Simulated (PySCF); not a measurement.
# What LC-ωPBE and PBE0 cost for C8H12

C8H12 (SMILES C(=C1CC1)C1CCC1) has 20 atoms, and is taken here as neutral and with spin multiplicity 1. An NMR calculation at the PBE0/pcSseg-1 level (196 basis functions) needed 28 s in PySCF, on 1 thread of an Arm Neoverse V1. Every run below took under a minute.

Neighbour distances: C–C 1.31 to 1.54 Å, C–H 1.08 to 1.09 Å. NMR calculations with field gradients, run with PySCF 2.14.0 (with in-house routines). Settings: pcSseg-1 (196 functions); density fitting. Each one ran with 1 thread of an Arm Neoverse V1.
- LC-ωPBE: 40 s; mean C shielding 144.1 ppm, mean H shielding 29.72 ppm, HOMO–LUMO gap 12.21 eV
- PBE0: 28 s; mean C shielding 139.0 ppm, mean H shielding 29.57 ppm, HOMO–LUMO gap 7.28 eV

No cost ratio is given, since the runs differ in settings.

Times are wall-clock times, each measured once on a shared host, where other jobs can slow it. The results hold for the settings shown, and need not be converged.
